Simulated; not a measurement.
GaGeSiHCl: results and run times by method

GaGeSiHCl has 5 atoms, and is taken here with a charge of +1 and with spin multiplicity 3, which need not be its ground state. A run at the r²SCAN-D4/def2-SVP level (105 basis functions) took 4.2 s, on 1 thread of an Intel Xeon 6975P-C (Granite Rapids). Every run below took under a minute.

Neighbour distances: Ga–Cl 2.34 Å, Ge–Si 2.40 Å, Si–Cl 2.35 Å, Ge–H 1.61 Å. Single points, run with an electronic-structure code. Settings: unrestricted. Each run used 1 thread of an Intel Xeon 6975P-C (Granite Rapids).

Method     Basis                     Energy (hartree)  Wall time  Notes
r²SCAN-D4  def2-SVP (105 functions)  −4751.06383       4.2 s      no search from other starts
HF         STO-3G (55 functions)     −4693.29172       52 s

No cost ratio is given, since the runs differ in settings. ⟨S²⟩ of the unrestricted determinant reaches 3.03, against 2.00 for a pure spin state.

The r²SCAN-D4/def2-SVP run was launched with:
    dft run input.yaml --threads 1 --pin off --max-ram 2610MiB --events-out events.jsonl --progress --plain --runs-dir runs

Each time is the wall time of a single run on a host shared with other jobs, which makes it rough. The times of the program are those of a development build of December 2026. Unless noted, its times include a search for a lower state from other starts. The results hold for the settings shown, and need not be converged.
